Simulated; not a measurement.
# Timings for VHO2Cl2: B3LYP5 and revPBE0

VHO2Cl2 has 6 atoms, and is taken here with a charge of −1 and with spin multiplicity 2. A run at the revPBE0/def2-TZVPD level (229 basis functions) took 35 s, on 4 threads of an Arm Neoverse V1. Every run below took under a minute.

Neighbour distances: V–Cl 2.14 Å, V–O 1.54 to 1.74 Å, O–H 0.96 Å. Single points, run with an electronic-structure code. Hardware for each run: 4 threads of an Arm Neoverse V1.

| Method | Basis | Energy (hartree) | Wall time | Notes |
| --- | --- | --- | --- | --- |
| B3LYP5 | STO-3G (47 functions) | −1993.45618 | 1.6 s | unrestricted |
| revPBE0 | def2-TZVPD (229 functions) | −2015.47568 | 35 s | restricted open-shell; also forces |

No cost ratio is given, since the runs differ in settings.

The revPBE0/def2-TZVPD run was launched with `dft run in.yaml --threads 4 --pin off --events-out ev --progress --plain --max-ram 10444MiB`.

Each time is the wall time of a single run on a host shared with other jobs, which makes it rough. The program was a development build of December 2026, and later builds may differ in speed. Unless noted, its times include a search for a lower state from other starts. Results belong to these settings; their convergence is not shown here.
